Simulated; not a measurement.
# How long does CCSD(T) take for Si2PH5?

Si2PH5 (SMILES [SiH2][PH+]=[SiH2]) has 8 atoms, and is taken here with a charge of +1 and with spin multiplicity 2. A run at the CCSD(T)/def2-SVP level (79 basis functions) needed 9.3 s, on 1 thread of an Arm Neoverse V2. Every run below took under a minute.

Neighbour distances: Si–P 2.12 to 2.22 Å, P–H 1.42 Å, Si–H 1.48 to 1.49 Å. Single points, computed with an electronic-structure code. Settings: unrestricted. Each one ran with 1 thread of an Arm Neoverse V2.

| Method | Basis | Energy (hartree) | Correlation energy (hartree) | Wall time | Notes |
| --- | --- | --- | --- | --- | --- |
| MP2 | def2-TZVPP (196 functions) | −921.58454 | −0.34963 | 13 s | 15 frozen orbitals |
| CCSD(T) | def2-SVP (79 functions) | −921.26043 | −0.35049 | 9.3 s | 15 frozen orbitals |

No ratio is drawn from the two times, since the runs differ in settings. ⟨S²⟩ of the unrestricted determinant reaches 0.97, against 0.75 for a pure spin state.

Another geometry was used too. Neighbour distances: Si–P 2.20 to 2.23 Å, P–H 1.40 Å, Si–H 1.45 to 1.46 Å. Single point, run with an electronic-structure code. Settings: def2-SVP (79 functions); unrestricted; no search from other starts. r²SCAN-D4 took 4.8 s on 1 thread of an Arm Neoverse V2. Result: energy −922.62434 hartree.

The CCSD(T)/def2-SVP run was launched with `dft run input.yaml --threads 1 --pin off --max-ram 2610MiB --events-out events.jsonl --progress --plain --runs-dir runs`.

Each time is the wall time of a single run on a host shared with other jobs, which makes it rough. The program was a development build of December 2026, and later builds may differ in speed. Unless noted, its times include a search for a lower state from other starts. The results hold for the settings shown, and need not be converged.
